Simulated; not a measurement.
# Timings for SnGeSiH4: HF and r²SCAN

SnGeSiH4 has 7 atoms, and is taken here with a charge of +1 and with spin multiplicity 2. A run at the r²SCAN-D4/def2-SVP level (96 basis functions) took 2.4 s, on 2 threads of an Intel Xeon 6975P-C (Granite Rapids). Every run below took under ten seconds.

Neighbour distances: Sn–Si 2.62 Å, Ge–Si 2.44 Å, Si–H 1.49 Å. No bond of normal length joins SnGeSiH, H, H and H, which come within 0.86 Å. Single points, computed with an electronic-structure code. Settings: unrestricted. Hardware for each run: 2 threads of an Intel Xeon 6975P-C (Granite Rapids).
- r²SCAN-D4 (def2-SVP, 96 functions; no search from other starts; core potential): 2.4 s; energy −2582.53137 hartree
- HF (STO-3G, 58 functions): 6.0 s; energy −8302.61814 hartree

No cost ratio is given, since the runs differ in settings.

The r²SCAN-D4/def2-SVP run was launched with `dft run input.yaml --threads 2 --pin off --max-ram 4350MiB --events-out events.jsonl --progress --plain --runs-dir runs`.

Each time is the wall time of a single run on a shared host, where other jobs can slow it. The times of the program are those of a development build of December 2026. Unless noted, its times include a search for a lower state from other starts. The results hold for the settings shown, and need not be converged.
